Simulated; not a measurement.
# What PBEsol and HSE06 cost for Si31C32Se

The system is a supercell of composition Si31C32Se with a charge of +2 per cell. A run at the HSE06 level (64 atoms, 1×1×1 shifted k mesh) finished in 1.9 min, on 7 threads of an Arm Neoverse V2. Every run below took under five minutes.

Cell: 64 atoms, edges of 8.714 Å, angles of 90°, 10.34 Å³ per atom. Single point with forces, populations and analysis of states, run with an electronic-structure code. Settings: plane waves to 420 eV with PAW; a 1×1×1 shifted k mesh; no spin polarisation; symmetry off. HSE06 took 1.9 min on 7 threads of an Arm Neoverse V2. Result: largest force 0.139 eV/Å.

At one k point in this cell, the results of HSE06 may be off.

Starting cell: 64 atoms, edges of 8.714 Å, angles of 90°, 10.34 Å³ per atom. Its atoms' positions may differ from those above. Relaxation of the atoms, computed with an electronic-structure code. Further output: populations. Settings: plane waves to 420 eV with PAW; a 1×1×1 shifted k mesh; no spin polarisation; symmetry off. PBEsol took 19 s on 7 threads of an Arm Neoverse V2. Result: gap 2.16 eV.

The HSE06 run was launched with `dft run in.yaml --threads 7 --pin off --max-ram 13300MiB --runs-dir r --events-out ev --progress --plain`.

Times are wall-clock times, each measured once on a shared host, where other jobs can slow it. The program was a development build of December 2026, and later builds may differ in speed. Gaps lie between the cell's highest filled and lowest empty level on the k mesh. The 1×1×1 mesh is coarse, and a denser one would cost more. Results belong to these settings; their convergence is not shown here.
